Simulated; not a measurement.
# Timings for C2H5FS2: BLYP, CCSD(T) and more

C2H5FS2 (SMILES FCSCS) has 10 atoms, and is taken here as neutral and with spin multiplicity 1. A run at the CCSD(T)/def2-TZVPP level (247 basis functions) needed 2.3 min, on 4 threads of a virtual AMD Turin. Every run below took under five minutes.

Neighbour distances: C–S 1.78 to 1.81 Å, C–F 1.38 Å, S–H 1.34 Å, C–H 1.09 Å. Single points, run with an electronic-structure code. Each one ran with 4 threads of a virtual AMD Turin.

| Method | Basis | Energy (hartree) | Correlation energy (hartree) | HOMO–LUMO gap (eV) | Dipole (D) | Wall time | Notes |
| --- | --- | --- | --- | --- | --- | --- | --- |
| BLYP-D4 | def2-TZVPP (247 functions) | −975.50064 | – | 4.67 | – | 2.6 s |  |
| revPBE-D4 | def2-TZVPP (247 functions) | −975.36310 | – | 4.75 | – | 2.6 s |  |
| B97M-V | def2-TZVPP (247 functions) | −975.29836 | – | 5.28 | – | 8.0 s |  |
| r²SCAN-D4 | def2-TZVPP (247 functions) | −975.39570 | – | 5.24 | 1.27 | 4.9 s | also forces |
| HSE06-D4 | def2-TZVPP (247 functions) | −975.05336 | – | 6.12 | – | 4.4 s |  |
| LC-ωPBE | def2-TZVPP (247 functions) | −975.20696 | – | 11.95 | – | 3.5 s |  |
| PBE0-D4 | def2-TZVPP (247 functions) | −975.07728 | – | 6.90 | – | 3.8 s |  |
| PBE-QIDH | def2-TZVPP (247 functions) | −974.87456 | – | – | – | 7.0 s | 13 frozen orbitals |
| MP2 | def2-QZVPP (461 functions) | −974.28642 | −1.02647 | – | – | 18 s | 13 frozen orbitals |
| RPA@PBE | def2-TZVPP (247 functions) | −974.71132 | −1.54543 | – | – | 3.7 s | 13 frozen orbitals |
| CCSD(T) | def2-TZVPP (247 functions) | −974.26809 | −1.03882 | – | – | 2.3 min | 13 frozen orbitals |

With matching settings and hardware, PBE-QIDH/def2-TZVPP took about 2.7 times as long as BLYP-D4/def2-TZVPP, RPA@PBE/def2-TZVPP about 1.5 times and CCSD(T)/def2-TZVPP about 54 times. No ratio to BLYP-D4/def2-TZVPP is drawn for r²SCAN-D4/def2-TZVPP or MP2/def2-QZVPP, since the runs differ in settings.

Times are wall-clock times, each measured once on a host shared with other jobs, which makes it rough. The times of the program are those of a development build of December 2026. Unless noted, its times include a search for a lower state from other starts. The results hold for the settings shown, and need not be converged.
